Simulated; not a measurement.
CoBr2: results and run times by method

CoBr2 has 3 atoms, and is taken here as neutral and with spin multiplicity 2. A run at the RPA@PBE/def2-TZVP level (141 basis functions) needed 59 s, on 4 threads of an Arm Neoverse V1, building on an earlier run. Every run below took under five minutes.

Neighbour distances: Co–Br 2.22 Å. Single points, run with an electronic-structure code. Settings: unrestricted; no search from other starts. Each run used 4 threads of an Arm Neoverse V1.

Method        Basis                      Energy (hartree)  Correlation energy (hartree)  Wall time  Notes
BLYP-D4       def2-TZVP (141 functions)  −6531.31632       –                             44 s       started from an earlier run
PBE-D4        def2-TZVP (141 functions)  −6530.17038       –                             78 s       started from an earlier run; also forces
B97M-V        def2-TZVP (141 functions)  −6529.94279       –                             2.3 min    started from an earlier run
r²SCAN-D4     def2-TZVP (141 functions)  −6531.13345       –                             24 s       started from an earlier run
HF            6-31G (81 functions)       −6525.37089       –                             18 s
CAM-B3LYP-D4  def2-TZVP (141 functions)  −6531.49771       –                             45 s       started from an earlier run
LC-ωPBE       def2-TZVP (141 functions)  −6530.24596       –                             79 s       started from an earlier run
PBE0-D4       def2-TZVP (141 functions)  −6530.33881       –                             40 s       started from an earlier run
MP2           def2-TZVP (141 functions)  −6527.33028       −1.01794                      19 s       23 frozen orbitals; started from an earlier run
RPA@PBE       def2-TZVP (141 functions)  −6527.74015       −1.61312                      59 s       23 frozen orbitals; started from an earlier run

No ratio to PBE-D4/def2-TZVP is drawn for the higher levels, since the runs differ in settings. ⟨S²⟩ of the unrestricted determinant reaches 1.76, against 0.75 for a pure spin state.

The RPA@PBE/def2-TZVP run was launched with:
    dft run in.yaml --threads 4 --pin off --events-out ev --progress --plain --max-ram 3916MiB

Each time is the wall time of a single run on a shared host, where other jobs can slow it. The times of the program are those of a development build of December 2026. The results hold for the settings shown, and need not be converged.
